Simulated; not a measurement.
C4H6B2O: results and run times by method

C4H6B2O (SMILES BC1=CB(O)C=C1) has 13 atoms, and is taken here as neutral and with spin multiplicity 1. A run at the CCSD(T)/def2-SVP level (128 basis functions) needed 9.0 s, on 2 threads of an Intel Xeon 6975P-C (Granite Rapids). Every run below took under ten seconds.

Neighbour distances include: B–O 1.35 Å, C–C 1.35 to 1.51 Å, B–C 1.54 to 1.60 Å, O–H 0.96 Å. Single points, run with an electronic-structure code. Each one ran with 2 threads of an Intel Xeon 6975P-C (Granite Rapids).

Method   Basis                       Energy (hartree)  Correlation energy (hartree)  Wall time  Notes
MP2      def2-TZVPP (301 functions)  −280.35161        −1.04634                      8.4 s      7 frozen orbitals
CCSD(T)  def2-SVP (128 functions)    −279.93500        −0.94356                      9.0 s      7 frozen orbitals

No cost ratio is given, since the runs differ in settings.

Another geometry was used too. Neighbour distances include: B–O 1.33 Å, C–C 1.34 to 1.49 Å, B–C 1.54 to 1.60 Å, O–H 0.96 Å. Single point, run with an electronic-structure code. Settings: def2-SVP (128 functions); no search from other starts. r²SCAN-D4 took 1.3 s on 2 threads of an Intel Xeon 6975P-C (Granite Rapids). Result: energy −280.56746 hartree, HOMO–LUMO gap 2.15 eV.

The CCSD(T)/def2-SVP run was launched with:
    dft run input.yaml --threads 2 --pin off --max-ram 5220MiB --events-out events.jsonl --progress --plain --runs-dir runs

Times are wall-clock times, each measured once on a shared host, where other jobs can slow it. The times of the program are those of a development build of December 2026. Unless noted, its times include a search for a lower state from other starts. The results hold for the settings shown, and need not be converged.
